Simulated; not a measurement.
# CH5FSi3: results and run times by method

CH5FSi3 has 10 atoms, and is taken here as neutral and with spin multiplicity 1. A run at the CCSD(T)/def2-SVP level (107 basis functions) took 7.5 s, on 2 threads of an Arm Neoverse V1.

Neighbour distances include: Si–Si 2.32 to 2.77 Å, Si–F 1.64 Å, Si–C 1.74 to 1.85 Å, Si–H 1.49 to 1.50 Å. Single points, computed with an electronic-structure code. Each run used 2 threads of an Arm Neoverse V1.
- PBE0 (def2-TZVPD, 251 functions; also forces): 11 s; energy −1009.03126 hartree, HOMO–LUMO gap 5.24 eV, dipole 2.59 D
- MP2 (def2-TZVPP, 258 functions; 17 frozen orbitals): 8.1 s; energy −1007.88007 hartree, correlation energy −0.76481 hartree
- CCSD(T) (def2-SVP, 107 functions; 17 frozen orbitals): 7.5 s; energy −1007.30325 hartree, correlation energy −0.67448 hartree

No ratio to PBE0/def2-TZVPD is drawn for MP2/def2-TZVPP or CCSD(T)/def2-SVP, since the runs differ in settings.

The CCSD(T)/def2-SVP run was launched with `dft run input.yaml --threads 2 --pin off --max-ram 4350MiB --events-out events.jsonl --progress --plain --runs-dir runs`.

Each time is the wall time of a single run on a shared host, where other jobs can slow it. The program was a development build of December 2026, and later builds may differ in speed. Unless noted, its times include a search for a lower state from other starts. Results belong to these settings; their convergence is not shown here.
